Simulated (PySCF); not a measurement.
# The cost of calculations on C3H7S

C3H7S (SMILES C=[S+]CC) has 11 atoms, and is taken here with a charge of +1 and with spin multiplicity 1. A run at the HSE06/def2-TZVP level (172 basis functions) took 14 s in PySCF, on 1 thread of an Arm Neoverse V1.

Neighbour distances: C–S 1.61 to 1.82 Å, C–C 1.51 Å, C–H 1.10 Å. Single points, computed with PySCF 2.14.0 (with in-house routines). Settings: def2-TZVP (172 functions); density fitting. Each one ran with 1 thread of an Arm Neoverse V1.
- HSE06: 14 s; energy −516.21365 hartree, HOMO–LUMO gap 5.52 eV
- ωB97X-D3(BJ): 6.1 s; energy −516.55445 hartree, HOMO–LUMO gap 10.94 eV

Each time is the wall time of a single run on a host shared with other jobs, which makes it rough. Results belong to these settings; their convergence is not shown here.
